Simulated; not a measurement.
# The cost of calculations on C5H4BrN

C5H4BrN (SMILES N#CC1C=C(Br)C1) has 11 atoms, and is taken here as neutral and with spin multiplicity 1. A run at the r²SCAN-D4/def2-SVP level (136 basis functions) finished in 2.6 s, on 2 threads of an Intel Xeon at 2.7 GHz. Every run below took under ten seconds.

Neighbour distances: C–Br 1.88 Å, C–N 1.14 Å, C–C 1.33 to 1.56 Å, C–H 1.07 to 1.09 Å. Single points, computed with an electronic-structure code. Hardware for each run: 2 threads of an Intel Xeon at 2.7 GHz.

| Method | Basis | Energy (hartree) | Wall time | Notes |
| --- | --- | --- | --- | --- |
| r²SCAN-D4 | def2-SVP (136 functions) | −2821.12087 | 2.6 s | no search from other starts |
| HF | STO-3G (52 functions) | −2787.68467 | 0.49 s |  |

No ratio is drawn from the two times, since the runs differ in settings.

The r²SCAN-D4/def2-SVP run was launched with `dft run input.yaml --threads 2 --pin off --max-ram 5220MiB --events-out events.jsonl --progress --plain --runs-dir runs`.

Times are wall-clock times, each measured once on a host shared with other jobs, which makes it rough. The program was a development build of December 2026, and later builds may differ in speed. Unless noted, its times include a search for a lower state from other starts. The results hold for the settings shown, and need not be converged.
